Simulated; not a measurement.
# How long does CCSD(T) take for C2H6AlBr?

C2H6AlBr (SMILES C[CH2][AlH][Br]) has 10 atoms, and is taken here as neutral and with spin multiplicity 1. A run at the CCSD(T)/def2-SVP level (108 basis functions) needed 11 s, on 2 threads of an Arm Neoverse V1. Every run below took under a minute.

Neighbour distances include: Al–Br 2.27 Å, Al–C 1.95 Å, C–C 1.53 Å, Al–H 1.58 Å. Single points, run with an electronic-structure code. Hardware for each run: 2 threads of an Arm Neoverse V1.
- PBE0 (def2-TZVPD, 228 functions; also forces): 11 s; energy −2895.99579 hartree, HOMO–LUMO gap 6.50 eV, dipole 1.93 D
- MP2 (def2-TZVPP, 236 functions; 16 frozen orbitals): 7.2 s; energy −2894.37798 hartree, correlation energy −0.70671 hartree
- CCSD(T) (def2-SVP, 108 functions; 16 frozen orbitals): 11 s; energy −2893.82640 hartree, correlation energy −0.64037 hartree

No ratio to PBE0/def2-TZVPD is drawn for MP2/def2-TZVPP or CCSD(T)/def2-SVP, since the runs differ in settings.

Another geometry was used too. Neighbour distances include: Al–Br 2.26 Å, Al–C 1.99 Å, C–C 1.54 Å, Al–H 1.54 Å. Single point, computed with an electronic-structure code. Settings: def2-SVP (108 functions); no search from other starts. r²SCAN-D4 took 2.3 s on 2 threads of an Arm Neoverse V1. Result: energy −2895.93534 hartree.

The CCSD(T)/def2-SVP run was launched with `dft run input.yaml --threads 2 --pin off --max-ram 4350MiB --events-out events.jsonl --progress --plain --runs-dir runs`.

Each time is the wall time of a single run on a host shared with other jobs, which makes it rough. The times of the program are those of a development build of December 2026. Unless noted, its times include a search for a lower state from other starts. Results belong to these settings; their convergence is not shown here.
